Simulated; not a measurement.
# How long does CCSD(T) take for C4H4N2O?

C4H4N2O (SMILES OC=C1C=NC=N1) has 11 atoms, and is taken here as neutral and with spin multiplicity 1. A run at the CCSD(T)/def2-SVP level (118 basis functions) took 37 s, on 2 threads of an Intel Xeon at 2.5 GHz (Skylake/Cascade Lake). Every run below took under a minute.

Neighbour distances include: C–O 1.32 Å, C–N 1.31 to 1.39 Å, C–C 1.37 to 1.44 Å, O–H 0.99 Å. Single points, run with an electronic-structure code. Each run used 2 threads of an Intel Xeon at 2.5 GHz (Skylake/Cascade Lake).
- MP2 (def2-TZVPP, 273 functions; 7 frozen orbitals): 25 s; energy −338.90420 hartree, correlation energy −1.25302 hartree
- CCSD(T) (def2-SVP, 118 functions; 7 frozen orbitals): 37 s; energy −338.35124 hartree, correlation energy −1.09084 hartree

No cost ratio is given, since the runs differ in settings.

Another geometry was used too. Neighbour distances include: C–O 1.33 Å, C–N 1.29 to 1.39 Å, C–C 1.35 to 1.46 Å, O–H 0.96 Å. Single point, run with an electronic-structure code. Settings: def2-SVP (118 functions); no search from other starts. r²SCAN-D4 took 4.8 s on 2 threads of an Intel Xeon at 2.5 GHz (Skylake/Cascade Lake). Result: energy −339.07535 hartree, HOMO–LUMO gap 3.08 eV.

The CCSD(T)/def2-SVP run was launched with `dft run input.yaml --threads 2 --pin off --max-ram 5220MiB --events-out events.jsonl --progress --plain --runs-dir runs`.

Each time is the wall time of a single run on a host shared with other jobs, which makes it rough. The times of the program are those of a development build of December 2026. Unless noted, its times include a search for a lower state from other starts. Results belong to these settings; their convergence is not shown here.
